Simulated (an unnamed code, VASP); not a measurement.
# PBEsol and r²SCAN for CsSnI3

The system is a periodic cell of composition CsSnI3. A relaxation of cell and atoms at the r²SCAN+rVV10 level (10 atoms, 4×4×4 k mesh) took 2.3 min in the unnamed code, on 4 threads of an Intel Xeon Platinum 8259CL (Cascade Lake).

Starting cell: 10 atoms, edges of 8.552 Å, angles of 61.3°, 45.55 Å³ per atom. Relaxation of cell and atoms, computed with the unnamed code. Settings: plane waves to 500 eV with PAW; a 4×4×4 k mesh; no spin polarisation. r²SCAN+rVV10 took 2.3 min on 4 threads of an Intel Xeon Platinum 8259CL (Cascade Lake). Result: relaxed volume 46.12 Å³/atom, gap 0.61 eV.

The cell is the same as at the start above. Single point with forces, stress and fields on a grid, run with VASP 6.6.1. Settings: plane waves to 500 eV with PAW (Cs_sv, I, Sn_d); a 4×4×4 k mesh; no spin polarisation. PBEsol result: gap 0.39 eV, pressure 0.0 GPa.

The r²SCAN+rVV10 run was launched with `dft run input.yaml --threads 4 --pin off --max-ram 4608MiB --backend cpu --events-out ev --progress --plain --runs-dir out`.

Each time is the wall time of a single run on a host shared with other jobs, which makes it rough. The unnamed code was a development build of December 2026, and later builds may differ in speed. Gaps are read on the k mesh, which can miss the band edges. The results hold for the settings shown, and need not be converged.
